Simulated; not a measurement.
# How long does r²SCAN take for Pr?

The system is a crystal of composition Pr. A run at the r²SCAN-D4 level (1 atom, 9×9×9 k mesh) took 11 min, on 2 threads of an Intel Xeon at 2.7 GHz.

Cell: 1 atom, space group I4/mmm, edges of 3.632 Å, angles of 105.6°, 105.6° and 117.4°, 36.33 Å³ per atom. Single points with forces, stress and fields on a grid, run with an electronic-structure code.

| Method | Basis | k mesh | Gap (eV) | Pressure (GPa) | Wall time | Hardware | Notes |
| --- | --- | --- | --- | --- | --- | --- | --- |
| PBE | PAW, 420 eV | 9×9×9 | none | −7.1 | 1.7 s | 2 threads, Arm Neoverse V1 | no spin polarisation |
| revPBE-D4+SOC | fully relativistic PAW, 420 eV | 7×7×7 | none | −1.9 | 36 s | 1 thread, Intel Xeon at 2.3 GHz | noncollinear spin; also bands on a path |

No ratio is drawn from the two times, since the runs differ in hardware and settings.

Another cell: 1 atom, edges of 3.648, 3.655 and 3.513 Å, angles of 105.8°, 105.5° and 115.8°, 36.33 Å³ per atom. Single point with forces and stress, computed with an electronic-structure code. Settings: all-electron LAPW; a 9×9×9 k mesh; spin-polarised. r²SCAN-D4 took 11 min on 2 threads of an Intel Xeon at 2.7 GHz. Result: no gap, pressure 0.1 GPa, net moment 3.06 μB.

The r²SCAN-D4 run was launched with `dft run input.yaml --threads 2 --pin off --max-ram 6144MiB --backend cpu --events-out ev --progress --plain --runs-dir out`.

Each time is the wall time of a single run on a shared host, where other jobs can slow it. The program was a development build of December 2026, and later builds may differ in speed. With spin, its times can include a search for a lower state. Some runs may not have reached the lowest state. Results belong to these settings; their convergence is not shown here.
